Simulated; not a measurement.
# Timings for BNHCl: PBE, CCSD(T) and more

BNHCl has 4 atoms, and is taken here as neutral and with spin multiplicity 1. A run at the CCSD(T)/def2-TZVPP level (118 basis functions) finished in 2.9 s, on 2 threads of an Arm Neoverse V1. Every run below took under ten seconds.

Neighbour distances: B–Cl 1.69 Å, B–N 1.23 Å, N–H 0.99 Å. Single points, run with an electronic-structure code. Each one ran with 2 threads of an Arm Neoverse V1.

| Method | Basis | Energy (hartree) | Correlation energy (hartree) | HOMO–LUMO gap (eV) | Wall time | Notes |
| --- | --- | --- | --- | --- | --- | --- |
| LDA | def2-TZVPP (118 functions) | −538.28049 | – | – | 0.55 s |  |
| PBE-D4 | def2-TZVPP (118 functions) | −540.20153 | – | – | 0.85 s |  |
| B97M-V | def2-TZVPP (118 functions) | −540.37336 | – | – | 2.9 s |  |
| r²SCAN-D4 | def2-TZVPP (118 functions) | −540.41273 | – | – | 1.8 s |  |
| B3LYP-D4 | def2-TZVPP (118 functions) | −540.51550 | – | – | 1.1 s |  |
| PBE0-D4 | def2-TZVPP (118 functions) | −540.24087 | – | 8.84 | 0.91 s |  |
| ωB97M-V | def2-TZVPP (118 functions) | −540.44234 | – | – | 3.2 s |  |
| B2PLYP | def2-TZVPP (118 functions) | −540.29847 | – | – | 1.6 s | 7 frozen orbitals |
| MP2 | def2-QZVPP (214 functions) | −539.84132 | −0.52229 | – | 3.6 s | 7 frozen orbitals |
| RPA@PBE | def2-TZVPP (118 functions) | −540.04265 | −0.76878 | – | 1.7 s | 7 frozen orbitals |
| CCSD(T) | def2-TZVPP (118 functions) | −539.82849 | −0.52583 | – | 2.9 s | 7 frozen orbitals |

On like hardware and at like settings, B2PLYP/def2-TZVPP took about 0.53 times as long as B97M-V/def2-TZVPP, RPA@PBE/def2-TZVPP about 0.57 times and CCSD(T)/def2-TZVPP about as long. A ratio under one can come from fewer iterations or a quieter host. No ratio to B97M-V/def2-TZVPP is drawn for PBE0-D4/def2-TZVPP or MP2/def2-QZVPP, because of different settings or a very short run.

The CCSD(T)/def2-TZVPP run was launched with `dft run in.yaml --threads 2 --pin off --events-out ev --progress --plain --max-ram 4352MiB`.

Times are wall-clock times, each measured once on a host shared with other jobs, which makes it rough. The times of the program are those of a development build of December 2026. Unless noted, its times include a search for a lower state from other starts. The results hold for the settings shown, and need not be converged.
